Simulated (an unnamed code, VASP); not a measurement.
# What r²SCAN cost for ScWAs3

The system is a crystal of composition ScWAs3. A relaxation of cell and atoms at the r²SCAN+rVV10 level (5 atoms, 6×6×6 k mesh) took 2.2 h in VASP, with 1 MPI rank on an AMD EPYC (Zen 5).

Starting cell: 5 atoms, space group Cm, edges of 4.642, 4.642 and 6.320 Å, angles of 119.8°, 119.8° and 77.5°, 20.47 Å³ per atom. Relaxation of cell and atoms, computed with VASP 6.6.1. Settings: plane waves to 550 eV with PAW (As, Sc_sv, W_sv); a 6×6×6 k mesh; no spin polarisation. r²SCAN+rVV10 took 2.2 h with 1 MPI rank on an AMD EPYC (Zen 5). Result: relaxed volume 20.90 Å³/atom, gap 0.08 eV.

The time of r²SCAN+rVV10 includes a first relaxation with PBE, which took 24 min.

Starting cell: 10 atoms, space group P1, edges of 9.293, 4.675 and 6.408 Å, angles of 120.8°, 119.7° and 77.1°, 20.74 Å³ per atom. Relaxation of cell and atoms, computed with the unnamed code. Settings: plane waves to 420 eV with PAW; a 2×4×4 k mesh; no spin polarisation; PBEsol. Result: relaxed volume 20.40 Å³/atom, gap 0.07 eV.

Each step of the r²SCAN+rVV10 run was launched with `mpirun -np 1 vasp_std > vasp.out`.

Each time is the wall time of a single run on a shared host, where other jobs can slow it. Gaps are read on the k mesh, which can miss the band edges. Results belong to these settings; their convergence is not shown here.
